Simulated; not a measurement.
# C42H30 at 3 levels of theory: results, times and hardware

C42H30 has 72 atoms, and is taken here with a charge of +1 and with spin multiplicity 2. A run at the PBE-QIDH/def2-SVP level (738 basis functions) needed 73 s, on one NVIDIA H100 GPU and 2 threads of an AMD EPYC 7R13 (Zen 3), building on an earlier run. Every run below took under five minutes.

Neighbour distances: C–C 1.40 to 1.48 Å, C–H 1.10 Å. Single points, computed with an electronic-structure code. Settings: def2-SVP (738 functions); unrestricted; no search from other starts; density fitting. Each run used one NVIDIA H100 GPU and 2 threads of an AMD EPYC 7R13 (Zen 3).

| Method | Energy (hartree) | Wall time | Notes |
| --- | --- | --- | --- |
| PBE-D4 | −1615.24663 | 62 s | started from an earlier run |
| PBE0-D4 | −1615.37683 | 48 s |  |
| PBE-QIDH | −1614.56565 | 73 s | 42 frozen orbitals; started from an earlier run |

No ratio to PBE-D4 is drawn for PBE0-D4 or PBE-QIDH, because of different settings or a start from an earlier run. ⟨S²⟩ of the unrestricted determinant reaches 1.06, against 0.75 for a pure spin state.

The PBE-QIDH run was launched with `dft run in.yaml --threads 2 --pin off --events-out ev --progress --plain --max-ram 32768MiB --backend cuda --devices 0, --max-vram 18GiB`.

Times are wall-clock times, each measured once on a shared host, where other jobs can slow it. Other jobs may have used the GPU too. The times of the program are those of a development build of December 2026. Results belong to these settings; their convergence is not shown here.
